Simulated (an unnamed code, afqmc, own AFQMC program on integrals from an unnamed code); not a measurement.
What PBE and CCSD(T) cost for WNCl

WNCl has 3 atoms, and is taken here as neutral and with spin multiplicity 7, which need not be its ground state. A run at the CCSD(T)/def2-QZVPP level (208 basis functions) took 40 s in the unnamed code, on one NVIDIA H100 GPU and 1 thread of an AMD EPYC 7R13 (Zen 3).

Neighbour distances: W–Cl 2.29 Å, W–N 1.75 Å. Single points, computed with the unnamed code. Settings: unrestricted; core potential.

Method    Basis                       Energy (hartree)  Correlation energy (hartree)  Wall time  Hardware                                            Notes
LDA       def2-SVP (64 functions)     −579.55134        –                             9.0 s      1 thread, AMD EPYC 7R13 (Zen 3)
PBE       def2-SVP (64 functions)     −581.40752        –                             19 s       1 thread, AMD EPYC 7R13 (Zen 3)
r²SCAN    def2-SVP (64 functions)     −581.60802        –                             39 s       1 thread, AMD EPYC 7R13 (Zen 3)
HF        def2-SVP (64 functions)     −580.03132        –                             5.0 s      1 thread, AMD EPYC 7R13 (Zen 3)
B3LYP     def2-SVP (64 functions)     −581.64869        –                             6.5 s      1 thread, AMD EPYC 7R13 (Zen 3)
PBE0      def2-SVP (64 functions)     −581.39885        –                             7.0 s      1 thread, AMD EPYC 7R13 (Zen 3)
ωB97M-V   def2-SVP (64 functions)     −581.47995        –                             26 s       1 thread, AMD EPYC 7R13 (Zen 3)
B2PLYP    def2-SVP (64 functions)     −581.20528        –                             12 s       1 thread, AMD EPYC 7R13 (Zen 3)                     10 frozen orbitals
RPA@PBE   def2-SVP (64 functions)     −580.55989        −0.60610                      18 s       1 thread, AMD EPYC 7R13 (Zen 3)                     10 frozen orbitals
CCSD(T)   def2-SVP (64 functions)     −580.39535        −0.36403                      51 s       1 thread, AMD EPYC 7R13 (Zen 3)                     10 frozen orbitals
CCSD(T)   def2-QZVPP (208 functions)  −580.82475        −0.53026                      40 s       1 × NVIDIA H100 + 1 thread, AMD EPYC 7R13 (Zen 3)   10 frozen orbitals
CCSDT(Q)  def2-SVP (64 functions)     −580.40304        −0.37172                      80 s       1 × NVIDIA H100 + 2 threads, AMD EPYC 7R13 (Zen 3)  10 frozen orbitals

No ratio to PBE/def2-SVP is drawn for the higher levels, because of different hardware or settings or searches for a lower state. CCSDT(Q)/def2-SVP lies 7.69 millihartree below CCSD(T)/def2-SVP.

The geometry is the same as above. Single point, run with afqmc (an in-house AFQMC program). Settings: def2-SVP (64 functions); unrestricted; 18 correlated electrons; integrals made beforehand. AFQMC/CISD (phaseless, with the CISD trial state; statistical error 0.25 millihartree) on one NVIDIA H100 GPU and 2 threads of an AMD EPYC 7R13 (Zen 3). Result: energy −580.39768 hartree.

The CCSD(T)/def2-QZVPP run was launched with:
    dft run in.yaml --threads 1 --pin off --events-out ev --progress --plain --max-ram 16896MiB --backend cuda --devices 0, --max-vram 18GiB

Times are wall-clock times, each measured once on a host shared with other jobs, which makes it rough. Other jobs may have used the GPU too. The unnamed code was a development build of December 2026, and later builds may differ in speed. Unless noted, its times include a search for a lower state from other starts. Results belong to these settings; their convergence is not shown here.
